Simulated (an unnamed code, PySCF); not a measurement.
The cost of calculations on C4H2F3NO

C4H2F3NO (SMILES FC(F)(F)c1ccon1) has 11 atoms, and is taken here as neutral and with spin multiplicity 1.

Neighbour distances include: C–F 1.34 Å, N–O 1.33 Å, C–O 1.33 Å, C–N 1.31 Å. Single points, run with the unnamed code. Each run used 4 threads of an Arm Neoverse V1.

Method     Basis                     Energy (hartree)  Wall time  Notes
r²SCAN-D4  def2-SVP (136 functions)  −582.36587        1.7 s      no search from other starts
HF         STO-3G (47 functions)     −572.44248        0.20 s

No cost ratio is given, since the runs differ in settings.

Neighbour distances include: C–F 1.34 Å, N–O 1.33 Å, C–O 1.33 Å, C–N 1.31 Å. TDDFT calculation with polarisability, computed with PySCF 2.14.0 (with in-house routines). Settings: def2-SVPD (208 functions); density fitting; PBE0 (6 singlets and 2 triplets). Result: lowest singlet excitation 6.24 eV, HOMO–LUMO gap 7.18 eV.

The r²SCAN-D4/def2-SVP run was launched with:
    dft run input.yaml --threads 4 --pin off --max-ram 7830MiB --events-out events.jsonl --progress --plain --runs-dir runs

Each time is the wall time of a single run on a host shared with other jobs, which makes it rough. The times of the unnamed code are those of a development build of December 2026. Unless noted, its times include a search for a lower state from other starts. Results belong to these settings; their convergence is not shown here.
